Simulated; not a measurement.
# Timings for AlCl: PBE and r²SCAN

The system is a crystal of composition AlCl. A relaxation of cell and atoms at the r²SCAN level (2 atoms, 5×5×5 k mesh) needed 6.5 s, on 1 thread of an Arm Neoverse V2. Every run below took under ten seconds.

Starting cell: 2 atoms, space group Pm-3m, edges of 3.370 Å, angles of 90°, 19.14 Å³ per atom. Relaxation of cell and atoms, run with an electronic-structure code. Settings: plane waves to 500 eV with PAW; a 5×5×5 k mesh; no spin polarisation. r²SCAN took 6.5 s on 1 thread of an Arm Neoverse V2. Result: relaxed volume 24.48 Å³/atom, gap 1.94 eV.

Starting cell: 2 atoms, space group Pm-3m, edges of 3.480 Å, angles of 90°, 21.07 Å³ per atom. Relaxation of cell and atoms, computed with an electronic-structure code. Settings: plane waves to 420 eV with PAW; a 6×6×6 k mesh; no spin polarisation. PBE took 3.0 s on 1 thread of an Intel Xeon Platinum 8259CL (Cascade Lake). Result: relaxed volume 23.91 Å³/atom, gap 0.42 eV.

The r²SCAN run was launched with `dft run input.yaml --threads 1 --pin off --max-ram 2560MiB --backend cpu --events-out ev --progress --plain --runs-dir out`.

Each time is the wall time of a single run on a shared host, where other jobs can slow it. The times of the program are those of a development build of December 2026. Gaps are read on the k mesh, which can miss the band edges. The results hold for the settings shown, and need not be converged.
